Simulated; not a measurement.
# BSiCl5: results and run times by method

BSiCl5 has 7 atoms, and is taken here with a charge of −1 and with spin multiplicity 2. A run at the PBE0/def2-SVPD level (179 basis functions) finished in 7.2 s, on 2 threads of an Intel Xeon Platinum 8375C (Ice Lake). Every run below took under ten seconds.

Neighbour distances: Si–Cl 2.05 Å, B–Cl 1.74 Å, B–Si 2.02 Å. Single point, run with an electronic-structure code. Settings: def2-SVPD (179 functions); unrestricted; no search from other starts. PBE0 took 7.2 s on 2 threads of an Intel Xeon Platinum 8375C (Ice Lake). Result: energy −2613.92578 hartree.

Another geometry was used too. Neighbour distances: Si–Cl 2.03 to 2.04 Å, B–Cl 1.73 Å, B–Si 2.02 Å. Single point with forces, run with an electronic-structure code. Settings: 6-31++G** (150 functions); unrestricted. SVWN5 took 3.7 s on 4 threads of an Arm Neoverse V1. Result: energy −2606.71208 hartree.

The PBE0/def2-SVPD run was launched with `dft run input.yaml --threads 2 --pin off --max-ram 5220MiB --events-out events.jsonl --progress --plain --runs-dir runs`.

Times are wall-clock times, each measured once on a host shared with other jobs, which makes it rough. The times of the program are those of a development build of December 2026. Unless noted, its times include a search for a lower state from other starts. Results belong to these settings; their convergence is not shown here.
